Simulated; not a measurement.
What PBE0 and MP2 cost for AlSiHO3

AlSiHO3 (SMILES O[Si]12[O][Al]1[O]2) has 6 atoms, and is taken here as neutral and with spin multiplicity 1. A run at the MP2/def2-TZVPP level (191 basis functions) finished in 14 s, on 1 thread of an AMD EPYC (Zen 3).

Neighbour distances: Al–Si 2.52 Å, Si–O 1.58 to 1.62 Å, Al–O 2.00 to 2.01 Å, O–H 0.97 Å. Single points, run with an electronic-structure code. Each run used 1 thread of an AMD EPYC (Zen 3).

Method   Basis                       Energy (hartree)  Correlation energy (hartree)  Wall time  Notes
MP2      def2-TZVPP (191 functions)  −757.18334        −0.87873                      14 s       13 frozen orbitals
CCSD(T)  def2-SVP (83 functions)     −756.53265        −0.72666                      11 s       13 frozen orbitals

No ratio is drawn from the two times, since the runs differ in settings.

Another geometry was used too. Neighbour distances: Al–Si 2.41 Å, Si–O 1.58 to 1.61 Å, Al–O 1.84 to 1.85 Å, O–H 0.97 Å. Single point, run with an electronic-structure code. Settings: def2-TZVPD (215 functions); no search from other starts. PBE0 took 5.4 s on 1 thread of an Intel Xeon Platinum 8259CL (Cascade Lake). Result: energy −757.99851 hartree.

The MP2/def2-TZVPP run was launched with:
    dft run input.yaml --threads 1 --pin off --max-ram 2610MiB --events-out events.jsonl --progress --plain --runs-dir runs

Times are wall-clock times, each measured once on a host shared with other jobs, which makes it rough. The program was a development build of December 2026, and later builds may differ in speed. Unless noted, its times include a search for a lower state from other starts. The results hold for the settings shown, and need not be converged.
